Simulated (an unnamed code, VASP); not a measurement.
# TiSn3O8: results and run times by method

The system is a crystal of composition TiSn3O8. A run at the HSE06 level (12 atoms, 4×4×2 k mesh) took 54 s in the unnamed code, on one NVIDIA H100 GPU and 2 threads of an AMD EPYC 7R13 (Zen 3).

Cell: 12 atoms, space group Cmmm, edges of 4.717, 4.717 and 6.296 Å, angles of 90°, 90° and 89.9°, 11.67 Å³ per atom. Single points with forces, stress and bands on a path, computed with the unnamed code. Settings: no spin polarisation. Each one ran with one NVIDIA H100 GPU and 2 threads of an AMD EPYC 7R13 (Zen 3).
- PBE (plane waves to 420 eV with PAW; 6×6×4 mesh): 16 s; gap 1.91 eV, pressure 7.2 GPa, largest force 0.220 eV/Å
- r²SCAN (plane waves to 500 eV with PAW; 6×6×4 mesh): 13 s; gap 2.40 eV, pressure 0.0 GPa, largest force 0.000 eV/Å
- HSE06 (plane waves to 420 eV with PAW; 4×4×2 mesh; also fields on a grid): 54 s; gap 3.71 eV, pressure −1.8 GPa, largest force 0.110 eV/Å
- PBE0 (plane waves to 420 eV with PAW; 4×4×2 mesh): 36 s; gap 4.48 eV, pressure −1.9 GPa, largest force 0.111 eV/Å

No ratio to PBE is drawn for r²SCAN, HSE06 or PBE0, since the runs differ in settings.

Starting cell: 12 atoms, space group Cmmm, edges of 4.778, 4.778 and 6.361 Å, angles of 90°, 90° and 89.9°, 12.10 Å³ per atom. Relaxations of cell and atoms, run with VASP 6.6.1. Settings: a 6×6×4 k mesh; no spin polarisation. Hardware for each run: 1 MPI rank on an AMD EPYC (Zen 5).
- PBEsol (plane waves to 600 eV with PAW (O, Sn_d, Ti_sv)): relaxed volume 11.74 Å³/atom, gap 1.80 eV
- r²SCAN (plane waves to 660 eV with PAW (O, Sn_d, Ti_sv)): relaxed volume 11.72 Å³/atom, gap 2.41 eV

r²SCAN includes a first relaxation with PBE.

Each step of the r²SCAN (VASP) run was launched with `mpirun -np 1 vasp_std > vasp.out`.

Times are wall-clock times, each measured once on a shared host, where other jobs can slow it. Other jobs may have used the GPU too. The unnamed code was a development build of December 2026, and later builds may differ in speed. Gaps are read on the k mesh, which can miss the band edges. Results belong to these settings; their convergence is not shown here.
